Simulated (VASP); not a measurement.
# The cost of calculations on WMoSe3S

The system is an interface cell of composition WMoSe3S. A run at the HSE06 level (6 atoms, 6×6×1 k mesh) finished in 26 min in VASP, with 4 MPI ranks on an Intel Xeon Platinum 8375C (Ice Lake).

Cell: 6 atoms, edges of 3.268, 3.268 and 24.760 Å, angles of 90°, 90° and 120°. Single points with forces and stress, run with VASP 6.6.1. Settings: no spin polarisation.

| Method | Basis | k mesh | Gap (eV) | Largest force (eV/Å) | Wall time | Hardware | Notes |
| --- | --- | --- | --- | --- | --- | --- | --- |
| PBEsol | PAW (Mo_sv, S, Se, W_sv), 400 eV | 12×12×1 | 0.67 | 0.170 | 3.4 min | 1 MPI rank, Intel Xeon |  |
| r²SCAN+rVV10 | PAW (Mo_sv, S, Se, W_sv), 440 eV | 12×12×1 | 0.72 | 0.081 | 13 min | 1 MPI rank, AMD EPYC (Zen 5) |  |
| HSE06 | PAW (Mo_sv, S, Se, W_sv), 400 eV | 6×6×1 | 1.00 | 0.387 | 26 min | 4 MPI ranks, Intel Xeon Platinum 8375C (Ice Lake) | also fields on a grid |

No ratio to PBEsol is drawn for r²SCAN+rVV10 or HSE06, since the runs differ in hardware and settings. The times of r²SCAN+rVV10 and HSE06 include a first step with PBE, which took 2.5 min and 26 s.

Each step of the HSE06 run was launched with `mpirun -np 4 vasp_std > vasp.out`.

Each time is the wall time of a single run on a shared host, where other jobs can slow it. Gaps lie between the cell's highest filled and lowest empty level on the k mesh. The results hold for the settings shown, and need not be converged.
